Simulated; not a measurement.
# LiMg6Mo: results and run times by method

The system is a crystal of composition LiMg6Mo. A relaxation of cell and atoms at the r²SCAN level (8 atoms, 10×6×6 k mesh) took 12 min, on 1 thread of an Arm Neoverse V2.

Starting cell: 8 atoms, space group Amm2, edges of 4.339, 6.099 and 6.099 Å, angles of 88.5°, 90° and 90°, 20.17 Å³ per atom. Relaxations of cell and atoms, computed with an electronic-structure code. Settings: a 10×6×6 k mesh; no spin polarisation. Each run used 1 thread of an Arm Neoverse V2.
- PBE (plane waves to 420 eV with PAW; also fields on a grid): 6.4 min; relaxed volume 20.11 Å³/atom, no gap
- r²SCAN (plane waves to 500 eV with PAW): 12 min; relaxed volume 19.90 Å³/atom, no gap

No ratio is drawn from the two times, since the runs differ in settings.

The r²SCAN run was launched with `dft run input.yaml --threads 1 --pin off --max-ram 3072MiB --backend cpu --events-out ev --progress --plain --runs-dir out`.

Times are wall-clock times, each measured once on a host shared with other jobs, which makes it rough. The times of the program are those of a development build of December 2026. The results hold for the settings shown, and need not be converged.
